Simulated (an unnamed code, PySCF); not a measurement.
# C5H5OPS at 4 levels of theory: results, times and hardware

C5H5OPS (SMILES CC(=O)c1cpcs1) has 13 atoms, and is taken here as neutral and with spin multiplicity 1. A run at the CCSD(T)/def2-SVP level (145 basis functions) finished in 30 s in the unnamed code, on 4 threads of an Arm Neoverse V2.

Neighbour distances include: C–S 1.70 to 1.73 Å, C–P 1.73 to 1.77 Å, C–O 1.22 Å, C–C 1.38 to 1.51 Å. Single points, run with the unnamed code. Hardware for each run: 4 threads of an Arm Neoverse V2.
- MP2 (def2-TZVPP, 340 functions; 16 frozen orbitals): 14 s; energy −1006.83652 hartree, correlation energy −1.35319 hartree
- CCSD(T) (def2-SVP, 145 functions; 16 frozen orbitals): 30 s; energy −1006.10663 hartree, correlation energy −1.18786 hartree

No cost ratio is given, since the runs differ in settings.

Another geometry was used too. Neighbour distances include: C–S 1.71 to 1.73 Å, C–P 1.71 to 1.76 Å, C–O 1.21 Å, C–C 1.37 to 1.51 Å. NMR calculation with field gradients, run with PySCF 2.14.0 (with in-house routines). Settings: pcSseg-1 (175 functions); density fitting; PBE0. Result: mean C shielding 42.7 ppm, mean H shielding 26.41 ppm, HOMO–LUMO gap 5.11 eV.

Neighbour distances include: C–S 1.71 to 1.73 Å, C–P 1.71 to 1.76 Å, C–O 1.21 Å, C–C 1.37 to 1.51 Å. Single point, run with the unnamed code. Settings: def2-SVP (145 functions); no search from other starts. r²SCAN-D4 took 2.0 s on 4 threads of an Arm Neoverse V2. Result: energy −1007.67291 hartree.

The CCSD(T)/def2-SVP run was launched with `dft run input.yaml --threads 4 --pin off --max-ram 7830MiB --events-out events.jsonl --progress --plain --runs-dir runs`.

Each time is the wall time of a single run on a shared host, where other jobs can slow it. The times of the unnamed code are those of a development build of December 2026. Unless noted, its times include a search for a lower state from other starts. Results belong to these settings; their convergence is not shown here.
